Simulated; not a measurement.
# Zr7O15 at 3 levels of theory: results, times and hardware

The system is a supercell of composition Zr7O15 with a charge of −2 per cell. A run at the HSE06 level (22 atoms, 1×1×1 shifted k mesh) needed 11 s, on 8 threads of an Arm Neoverse V1, building on an earlier run.

Cell: 22 atoms, edges of 7.358 Å, angles of 121°, 121° and 88.2°, 12.60 Å³ per atom. Single points with forces, computed with an electronic-structure code. Settings: a 1×1×1 shifted k mesh; no spin polarisation. Hardware for each run: 8 threads of an Arm Neoverse V1.
- PBE (plane waves to 550 eV with PAW (an earlier set)): 2.2 s; gap 3.83 eV, largest force 0.012 eV/Å
- r²SCAN (plane waves to 500 eV with PAW (an earlier set)): 3.2 s; gap 4.25 eV, largest force 0.173 eV/Å
- HSE06 (plane waves to 420 eV with PAW (an earlier set); started from an earlier run; also populations and analysis of states): 11 s; gap 5.39 eV, largest force 0.397 eV/Å

No ratio to PBE is drawn for r²SCAN or HSE06, since the runs differ in settings.

The HSE06 run was launched with `dft run input.yaml --threads 8 --pin off --max-ram 18841MiB --backend cpu --events-out ev --progress --plain --runs-dir out`.

Times are wall-clock times, each measured once on a shared host, where other jobs can slow it. The program was a development build of December 2026, and later builds may differ in speed. Gaps lie between the cell's highest filled and lowest empty level on the k mesh. The 1×1×1 mesh is coarse, and a denser one would cost more. Results belong to these settings; their convergence is not shown here.
